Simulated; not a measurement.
# What PBE and RPA@PBE cost for C9O9Ru3Te2

C9O9Ru3Te2 has 23 atoms, and is taken here as neutral and with spin multiplicity 1. A run at the RPA@PBE/def2-SVP level (397 basis functions) needed 11 s, on one NVIDIA H100 GPU and 2 threads of an AMD EPYC 7R13 (Zen 3), building on an earlier run. Every run below took under a minute.

Neighbour distances: Ru–Te 2.71 to 2.75 Å, Ru–Ru 2.90 to 2.91 Å, Ru–C 1.87 to 1.91 Å, C–O 1.16 Å. Single points, computed with an electronic-structure code. Settings: no search from other starts; core potential. Each one ran with one NVIDIA H100 GPU and 2 threads of an AMD EPYC 7R13 (Zen 3).

| Method | Basis | Energy (hartree) | Correlation energy (hartree) | HOMO–LUMO gap (eV) | Dipole (D) | Wall time | Notes |
| --- | --- | --- | --- | --- | --- | --- | --- |
| PBE-D4 | def2-SVP (397 functions) | −1839.59076 | – | 2.35 | – | 7.0 s | started from an earlier run |
| r²SCAN-D4 | def2-TZVP (778 functions) | −1841.63617 | – | 2.47 | – | 8.0 s | density fitting; started from an earlier run |
| HF | def2-SVP (397 functions) | −1830.30306 | – | – | – | 5.5 s |  |
| B3LYP-D4 | def2-TZVP (778 functions) | −1842.04052 | – | 3.43 | 1.23 | 9.5 s | density fitting; started from an earlier run; also forces |
| PBE0-D4 | def2-SVP (397 functions) | −1839.35611 | – | 3.78 | – | 9.0 s | started from an earlier run |
| B2PLYP | def2-SVP (397 functions) | −1839.15574 | – | – | – | 11 s | 26 frozen orbitals; scalar-relativistic |
| MP2 | def2-SVP (397 functions) | −1834.96236 | −4.65930 | – | – | 7.5 s | 26 frozen orbitals; started from an earlier run |
| RPA@PBE | def2-SVP (397 functions) | −1836.28571 | −6.32203 | – | – | 11 s | 26 frozen orbitals; started from an earlier run |

No ratio to PBE-D4/def2-SVP is drawn for the higher levels, because of different settings or a start from an earlier run.

The RPA@PBE/def2-SVP run was launched with `dft run in.yaml --threads 2 --pin off --events-out ev --progress --plain --max-ram 32768MiB --backend cuda --devices 0, --max-vram 18GiB`.

Times are wall-clock times, each measured once on a shared host, where other jobs can slow it. Other jobs may have used the GPU too. The program was a development build of December 2026, and later builds may differ in speed. Results belong to these settings; their convergence is not shown here.
